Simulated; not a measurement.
# The cost of calculations on Sn54O53

The system is a supercell of composition Sn54O53. A run at the HSE06 level (107 atoms, 1×1×1 shifted k mesh) finished in 37 s, on one NVIDIA H100 GPU and 4 threads of an AMD EPYC 7R13 (Zen 3). Every run below took under a minute.

Cell: 107 atoms, edges of 11.306, 11.306 and 13.993 Å, angles of 90°, 16.72 Å³ per atom. Single points with forces, computed with an electronic-structure code. Settings: a 1×1×1 shifted k mesh; no spin polarisation. Each run used one NVIDIA H100 GPU and 4 threads of an AMD EPYC 7R13 (Zen 3).

| Method | Basis | Gap (eV) | Largest force (eV/Å) | Wall time |
| --- | --- | --- | --- | --- |
| r²SCAN | PAW (an earlier set), 500 eV | 0.59 | 0.549 | 3.4 s |
| HSE06 | PAW (an earlier set), 420 eV | 0.80 | 0.752 | 37 s |

No cost ratio is given, since the runs differ in settings. At one k point in this cell, the results of HSE06 may be off. The forces show that the atoms are well away from equilibrium.

Times are wall-clock times, each measured once on a host shared with other jobs, which makes it rough. Other jobs may have used the GPU too. The program was a development build of December 2026, and later builds may differ in speed. Gaps lie between the cell's highest filled and lowest empty level on the k mesh. Results belong to these settings; their convergence is not shown here.
